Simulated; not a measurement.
# C4HCoO4 at 3 levels of theory: results, times and hardware

C4HCoO4 has 10 atoms, and is taken here with a charge of +1 and with spin multiplicity 2. A run at the PBE0-D4/def2-TZVP level (299 basis functions) took 89 s, on 4 threads of an Arm Neoverse V2.

Neighbour distances: Co–C 1.78 to 1.79 Å, C–O 1.15 Å, Co–H 1.47 Å. Single points, run with an electronic-structure code. Settings: def2-TZVP (299 functions); unrestricted; no search from other starts. Each one ran with 4 threads of an Arm Neoverse V2.

| Method | Energy (hartree) | Wall time | Notes |
| --- | --- | --- | --- |
| PBE-D4 | −1835.97020 | 21 s | started from an earlier run |
| r²SCAN-D4 | −1836.42364 | 2.0 min | started from an earlier run |
| PBE0-D4 | −1835.88884 | 89 s |  |

No ratio to PBE-D4 is drawn for r²SCAN-D4 or PBE0-D4, because of different settings or a start from an earlier run.

The PBE0-D4 run was launched with `dft run in.yaml --threads 4 --pin off --events-out ev --progress --plain --max-ram 8704MiB`.

Each time is the wall time of a single run on a shared host, where other jobs can slow it. The times of the program are those of a development build of December 2026. Results belong to these settings; their convergence is not shown here.
